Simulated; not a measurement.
# How long does CCSD(T) take for Au2Si3?

Au2Si3 has 5 atoms, and is taken here with a charge of −1 and with spin multiplicity 2. A run at the CCSD(T)/def2-SVPD level (142 basis functions) needed 81 s, on 4 threads of an Intel Xeon 6975P-C (Granite Rapids), building on an earlier run. Every run below took under five minutes.

Neighbour distances: Au–Au 2.59 Å, Au–Si 2.28 Å, Si–Si 2.20 to 2.37 Å. Single points, computed with an electronic-structure code. Settings: unrestricted; no search from other starts; core potential; started from an earlier run. Each run used 4 threads of an Intel Xeon 6975P-C (Granite Rapids).

| Method | Basis | Energy (hartree) | Correlation energy (hartree) | Wall time | Notes |
| --- | --- | --- | --- | --- | --- |
| PBE-D4 | def2-TZVPD (215 functions) | −1139.74276 | – | 3.5 s | also forces |
| r²SCAN-D4 | def2-TZVPD (215 functions) | −1140.11625 | – | 8.5 s |  |
| B3LYP-D4 | def2-TZVPD (215 functions) | −1140.23357 | – | 9.0 s |  |
| HSE06-D4 | def2-TZVPD (215 functions) | −1139.68579 | – | 7.0 s |  |
| PBE0-D4 | def2-TZVPD (215 functions) | −1139.70468 | – | 6.5 s |  |
| MP2 | def2-TZVPD (215 functions) | −1137.66197 | −1.23536 | 9.0 s | 15 frozen orbitals |
| CCSD(T) | def2-SVPD (142 functions) | −1137.17497 | −1.05722 | 81 s | 15 frozen orbitals |

No ratio to PBE-D4/def2-TZVPD is drawn for the higher levels, since the runs differ in settings.

The CCSD(T)/def2-SVPD run was launched with `dft run in.yaml --threads 4 --pin off --events-out ev --progress --plain --max-ram 4787MiB`.

Times are wall-clock times, each measured once on a shared host, where other jobs can slow it. The times of the program are those of a development build of December 2026. Results belong to these settings; their convergence is not shown here.
